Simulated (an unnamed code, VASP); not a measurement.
# BaTa2As4: results and run times by method

The system is a crystal of composition BaTa2As4. A relaxation of cell and atoms at the r²SCAN+rVV10 level (7 atoms, 6×4×4 k mesh) finished in 3.5 min in the unnamed code, on 4 threads of an Arm Neoverse V1.

Starting cell: 7 atoms, space group P2/m, edges of 3.772, 5.412 and 8.712 Å, angles of 109.4°, 90° and 90°, 23.96 Å³ per atom. Relaxation of cell and atoms, run with the unnamed code. Further output: fields on a grid. Settings: plane waves to 500 eV with PAW; a 6×4×4 k mesh; no spin polarisation. r²SCAN+rVV10 took 3.5 min on 4 threads of an Arm Neoverse V1. Result: relaxed volume 24.85 Å³/atom, no gap.

Starting cell: 7 atoms, space group P1, edges of 5.404, 3.814 and 8.835 Å, angles of 90.6°, 109.1° and 89.9°, 24.59 Å³ per atom. Relaxation of cell and atoms, run with VASP 6.6.1. Settings: plane waves to 500 eV with PAW (As, Ba_sv, Ta_pv); a 4×6×2 k mesh; no spin polarisation; PBEsol. Result: relaxed volume 24.17 Å³/atom, no gap.

The r²SCAN+rVV10 run was launched with `dft run input.yaml --threads 4 --pin off --max-ram 4608MiB --backend cpu --events-out ev --progress --plain --runs-dir out`.

Times are wall-clock times, each measured once on a host shared with other jobs, which makes it rough. The unnamed code was a development build of December 2026, and later builds may differ in speed. Results belong to these settings; their convergence is not shown here.
